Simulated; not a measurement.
# What HF and r²SCAN cost for CH7Si2

CH7Si2 (SMILES C[SiH3].[SiH]) has 10 atoms, and is taken here as neutral and with spin multiplicity 2. A run at the r²SCAN-D4/def2-SVP level (85 basis functions) needed 1.5 s, on 2 threads of an Intel Xeon 6975P-C (Granite Rapids).

Neighbour distances: Si–C 1.90 Å, Si–H 1.47 to 1.51 Å, C–H 1.09 Å. No bond of normal length joins CH6Si and SiH, which come within 2.65 Å. Single points, run with an electronic-structure code. Settings: unrestricted. Hardware for each run: 2 threads of an Intel Xeon 6975P-C (Granite Rapids).

| Method | Basis | Energy (hartree) | Wall time | Notes |
| --- | --- | --- | --- | --- |
| r²SCAN-D4 | def2-SVP (85 functions) | −620.87914 | 1.5 s | no search from other starts |
| HF | STO-3G (30 functions) | −612.54395 | 0.24 s |  |

No cost ratio is given, since the runs differ in settings.

The r²SCAN-D4/def2-SVP run was launched with `dft run input.yaml --threads 2 --pin off --max-ram 4350MiB --events-out events.jsonl --progress --plain --runs-dir runs`.

Times are wall-clock times, each measured once on a host shared with other jobs, which makes it rough. The times of the program are those of a development build of December 2026. Unless noted, its times include a search for a lower state from other starts. Results belong to these settings; their convergence is not shown here.
